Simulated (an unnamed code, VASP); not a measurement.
# Timings for Ga3SbSe4: r²SCAN

The system is a crystal of composition Ga3SbSe4. A run at the r²SCAN level (8 atoms, 7×7×7 k mesh) finished in 2.0 min in the unnamed code, on 1 thread of an Intel Xeon 6975P-C (Granite Rapids), building on an earlier run.

Starting cell: 8 atoms, space group I-43m, edges of 6.270 Å, angles of 109.5°, 23.72 Å³ per atom. Relaxation of cell and atoms, run with VASP 6.6.1. Settings: plane waves to 500 eV with PAW (Ga_d, Sb, Se); a 3×3×3 k mesh; no spin polarisation; PBE. Result: relaxed volume 25.79 Å³/atom, gap 0.04 eV.

Another cell: 8 atoms, space group I-43m, edges of 6.407 Å, angles of 109.5°, 25.31 Å³ per atom. Single point with forces, stress, bands on a path, DOS, Bader charges, populations and fields on a grid, computed with the unnamed code. Settings: plane waves to 500 eV with PAW; a 7×7×7 k mesh; no spin polarisation; started from an earlier run. r²SCAN took 2.0 min on 1 thread of an Intel Xeon 6975P-C (Granite Rapids). Result: gap 0.31 eV, pressure 3.6 GPa, largest force 0.926 eV/Å.

The forces show that the atoms are well away from equilibrium.

The r²SCAN run was launched with `dft run input.yaml --threads 1 --pin off --max-ram 2560MiB --backend cpu --events-out ev --progress --plain --runs-dir out`.

Times are wall-clock times, each measured once on a host shared with other jobs, which makes it rough. The times of the unnamed code are those of a development build of December 2026. Gaps are read on the k mesh, which can miss the band edges. Results belong to these settings; their convergence is not shown here.
